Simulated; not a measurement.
# How long does CCSD(T) take for CH3FKSi?

CH3FKSi has 7 atoms, and is taken here as neutral and with spin multiplicity 2. A run at the CCSD(T)/def2-SVP level (85 basis functions) finished in 14 s, on 2 threads of an Arm Neoverse V1. Every run below took under a minute.

Neighbour distances include: K–Si 3.17 Å, K–F 2.46 Å, Si–F 1.77 Å, Si–C 1.93 Å. Single points, computed with an electronic-structure code. Settings: unrestricted. Each run used 2 threads of an Arm Neoverse V1.
- PBE0 (def2-TZVPD, 183 functions; also forces): 14 s; energy −1028.83559 hartree, dipole 8.59 D
- MP2 (def2-TZVPP, 179 functions; 12 frozen orbitals): 5.1 s; energy −1027.94043 hartree, correlation energy −0.69561 hartree
- CCSD(T) (def2-SVP, 85 functions; 12 frozen orbitals): 14 s; energy −1027.40306 hartree, correlation energy −0.50757 hartree

No ratio to PBE0/def2-TZVPD is drawn for MP2/def2-TZVPP or CCSD(T)/def2-SVP, since the runs differ in settings.

The CCSD(T)/def2-SVP run was launched with `dft run input.yaml --threads 2 --pin off --max-ram 4350MiB --events-out events.jsonl --progress --plain --runs-dir runs`.

Times are wall-clock times, each measured once on a host shared with other jobs, which makes it rough. The program was a development build of December 2026, and later builds may differ in speed. Unless noted, its times include a search for a lower state from other starts. Results belong to these settings; their convergence is not shown here.
